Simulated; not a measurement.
# InAl3P4: results and run times by method

The system is a crystal of composition InAl3P4. A relaxation of cell and atoms at the r²SCAN level (8 atoms, 4×4×4 k mesh) took 35 s, on 2 threads of an Arm Neoverse V1. Every run below took under a minute.

Starting cell: 8 atoms, space group P-43m, edges of 4.988 Å, angles of 90°, 15.51 Å³ per atom. Relaxation of cell and atoms, run with an electronic-structure code. Settings: plane waves to 500 eV with PAW; a 4×4×4 k mesh; no spin polarisation. r²SCAN took 35 s on 2 threads of an Arm Neoverse V1. Result: relaxed volume 21.72 Å³/atom, gap 2.06 eV.

Starting cell: 8 atoms, space group P-43m, edges of 4.994 Å, angles of 90°, 15.57 Å³ per atom. Relaxation of cell and atoms, computed with an electronic-structure code. Settings: plane waves to 420 eV with PAW; a 4×4×4 k mesh; no spin polarisation. PBEsol took 12 s on 2 threads of an Intel Xeon Platinum 8488C (Sapphire Rapids). Result: relaxed volume 21.55 Å³/atom, gap 1.64 eV.

The r²SCAN run was launched with `dft run input.yaml --threads 2 --pin off --max-ram 5120MiB --backend cpu --events-out ev --progress --plain --runs-dir out`.

Each time is the wall time of a single run on a shared host, where other jobs can slow it. The program was a development build of December 2026, and later builds may differ in speed. Gaps are read on the k mesh, which can miss the band edges. Results belong to these settings; their convergence is not shown here.
